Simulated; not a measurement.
# BSiN2H4F at 2 levels of theory: results, times and hardware

BSiN2H4F has 9 atoms, and is taken here with a charge of −1 and with spin multiplicity 2. A run at the MP2/x2c-TZVPPall level (222 basis functions) took 2.2 min, on 2 threads of an Arm Neoverse V2. Every run below took under five minutes.

Neighbour distances include: Si–F 1.60 Å, Si–N 1.72 Å, B–Si 1.91 Å, B–N 1.39 to 1.42 Å. Single point with forces, computed with an electronic-structure code. Settings: x2c-TZVPPall (222 functions); unrestricted. MP2 (no frozen orbitals) took 2.2 min on 2 threads of an Arm Neoverse V2. Result: energy −526.29643 hartree, correlation energy −1.13482 hartree.

Another geometry was used too. Neighbour distances include: Si–F 1.30 Å, Si–N 2.03 Å, B–Si 2.27 Å, B–N 1.33 to 1.51 Å. No bond of normal length joins BSiN2H3F and H, which come within 1.82 Å. The geometry need not be a minimum. Single point with forces, computed with an electronic-structure code. Settings: aug-cc-pVDZ (155 functions); restricted open-shell. r²SCAN took 30 s on 2 threads of an Arm Neoverse V2. Result: energy −525.72017 hartree.

The MP2/x2c-TZVPPall run was launched with `dft run in.yaml --threads 2 --pin off --events-out ev --progress --plain --max-ram 4352MiB`.

Each time is the wall time of a single run on a host shared with other jobs, which makes it rough. The times of the program are those of a development build of December 2026. Unless noted, its times include a search for a lower state from other starts. Results belong to these settings; their convergence is not shown here.
